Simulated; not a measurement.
# La3HO5: results and run times by method

La3HO5 has 9 atoms, and is taken here with a charge of −1 and with spin multiplicity 2. A run at the PBE0-D4/def2-TZVPD level (338 basis functions) finished in 46 s, on 4 threads of an Intel Xeon Platinum 8175M (Skylake). Every run below took under five minutes.

Neighbour distances: La–La 3.49 to 3.56 Å, La–O 2.15 to 2.49 Å, O–O 1.51 Å, La–H 2.26 Å. Single points, run with an electronic-structure code. Settings: def2-TZVPD (338 functions); unrestricted; no search from other starts; core potential. Hardware for each run: 4 threads of an Intel Xeon Platinum 8175M (Skylake).

| Method | Energy (hartree) | Wall time | Notes |
| --- | --- | --- | --- |
| PBE-D4 | −471.72888 | 21 s | started from an earlier run |
| HF | −468.82291 | 2.2 min | started from an earlier run |
| PBE0-D4 | −471.61711 | 46 s |  |

No ratio to PBE-D4 is drawn for PBE0-D4, since the runs differ in settings. The highest filled level lies above zero in at least one run, where the extra charge is then held only by the finite basis.

The PBE0-D4 run was launched with `dft run in.yaml --threads 4 --pin off --events-out ev --progress --plain --max-ram 4787MiB`.

Each time is the wall time of a single run on a shared host, where other jobs can slow it. The program was a development build of December 2026, and later builds may differ in speed. Results belong to these settings; their convergence is not shown here.
